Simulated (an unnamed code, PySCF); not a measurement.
# The cost of calculations on C5H5N3O

C5H5N3O (SMILES Cc1nncc(C=O)n1) has 14 atoms, and is taken here as neutral and with spin multiplicity 1. An NMR calculation at the PBE0/pcSseg-1 level (178 basis functions) finished in 25 s in PySCF, on 1 thread of an Arm Neoverse V1.

Neighbour distances include: N–N 1.29 Å, C–O 1.20 Å, C–N 1.31 to 1.34 Å, C–C 1.41 to 1.48 Å. NMR calculations with field gradients and a triplet excitation, run with PySCF 2.14.0 (with in-house routines). Settings: pcSseg-1 (178 functions); density fitting. Each run used 1 thread of an Arm Neoverse V1.

| Method | Mean C shielding (ppm) | Mean H shielding (ppm) | HOMO–LUMO gap (eV) | Wall time |
| --- | --- | --- | --- | --- |
| PW91 | 46.5 | 25.70 | 1.57 | 39 s |
| PBE0 | 48.9 | 25.70 | 3.97 | 25 s |

No cost ratio is given, since the runs differ in settings.

Another geometry was used too. Neighbour distances include: C–O 1.20 Å, N–N 1.29 Å, C–N 1.31 to 1.34 Å, C–C 1.41 to 1.48 Å. Single point, computed with the unnamed code. Settings: def2-SVP (151 functions); no search from other starts. r²SCAN-D4 result: energy −432.40195 hartree.

The r²SCAN-D4/def2-SVP run was launched with `dft run input.yaml --threads 4 --pin off --max-ram 7830MiB --events-out events.jsonl --progress --plain --runs-dir runs`.

Times are wall-clock times, each measured once on a shared host, where other jobs can slow it. Results belong to these settings; their convergence is not shown here.
